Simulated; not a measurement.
# The cost of calculations on Hf27BO54Cl3

The system is a slab of composition Hf27BO54Cl3. A run at the HSE06-D3(BJ) level (85 atoms, 1×1×1 k mesh) needed 17 s, on one NVIDIA H100 GPU and 4 threads of an AMD EPYC 7R13 (Zen 3).

Cell: 85 atoms, edges of 10.776, 10.776 and 22.832 Å, angles of 90°, 90° and 60°. Single points, run with an electronic-structure code. Settings: a 1×1×1 k mesh; no spin polarisation. Hardware for each run: one NVIDIA H100 GPU and 4 threads of an AMD EPYC 7R13 (Zen 3).
- PBE (plane waves to 420 eV with PAW; also forces): 2.6 s; gap 4.23 eV, largest force 0.610 eV/Å
- PBEsol (plane waves to 420 eV with PAW; also forces): 2.3 s; gap 4.11 eV, largest force 0.818 eV/Å
- r²SCAN (plane waves to 500 eV with PAW; also forces): 4.2 s; gap 4.72 eV, largest force 0.747 eV/Å
- HSE06-D3(BJ) (plane waves to 420 eV with PAW): 17 s; gap 5.80 eV

No ratio to PBE is drawn for r²SCAN or HSE06-D3(BJ), since the runs differ in settings. From PBE to HSE06-D3(BJ) the gap goes from 4.23 to 5.80 eV. The forces show that the atoms are well away from equilibrium.

Each time is the wall time of a single run on a host shared with other jobs, which makes it rough. Other jobs may have used the GPU too. The times of the program are those of a development build of December 2026. Gaps lie between the cell's highest filled and lowest empty level on the k mesh. Results belong to these settings; their convergence is not shown here.
